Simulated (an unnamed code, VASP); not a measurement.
# Timings for AlN: PBEsol, HSE06 and more

The system is a periodic cell of composition AlN. A run at the HSE06 level (64 atoms, 1×1×1 k mesh) finished in 3.5 min in VASP, on one NVIDIA H100 GPU and 1 MPI rank on an AMD EPYC 7R13 (Zen 3).

Cell: 64 atoms, space group F-43m, edges of 8.755 Å, angles of 90°, 10.49 Å³ per atom. Single points, computed with VASP 6.6.1. Settings: plane waves to 520 eV with PAW (Al, N); no spin polarisation.

| Method | k mesh | Gap (eV) | Pressure (GPa) | Wall time | Hardware | Notes |
| --- | --- | --- | --- | --- | --- | --- |
| PBEsol | 3×3×3 | 3.18 | −0.1 | 16 min | 1 MPI rank, AMD EPYC 7R13 (Zen 3) |  |
| r²SCAN | 1×1×1 shifted | 4.86 | −1.6 | 33 min | 1 MPI rank, Intel Xeon Platinum 8488C (Sapphire Rapids) | symmetry off; also fields on a grid |
| HSE06 | 1×1×1 | 4.57 | −2.3 | 3.5 min | 1 × NVIDIA H100 + 1 MPI rank, AMD EPYC 7R13 (Zen 3) | PRECFOCK = Fast |

No ratio to PBEsol is drawn for r²SCAN or HSE06, since the runs differ in hardware and settings. The times of r²SCAN and HSE06 include a first step with PBE, which took 11 min and 44 s. A busy host probably lengthened the run of HSE06.

Another cell: 64 atoms, space group F-43m, edges of 8.759 Å, angles of 90°, 10.50 Å³ per atom. Single points with forces, populations and analysis of states, run with the unnamed code. Settings: a 1×1×1 k mesh; no spin polarisation. Hardware for each run: one NVIDIA GB300 GPU and 8 threads of an Arm Neoverse V2.

| Method | Basis | Gap (eV) |
| --- | --- | --- |
| r²SCAN | PAW, 500 eV | 3.92 |
| HSE06 | PAW, 420 eV | 4.54 |

Each step of the HSE06 (VASP) run was launched with `mpirun -np 1 vasp_gam > vasp.out`.

Times are wall-clock times, each measured once on a shared host, where other jobs can slow it. Other jobs may have used the GPU too. Gaps are read on the k mesh, which can miss the band edges. The 1×1×1 mesh is coarse, and a denser one would cost more. Results belong to these settings; their convergence is not shown here.
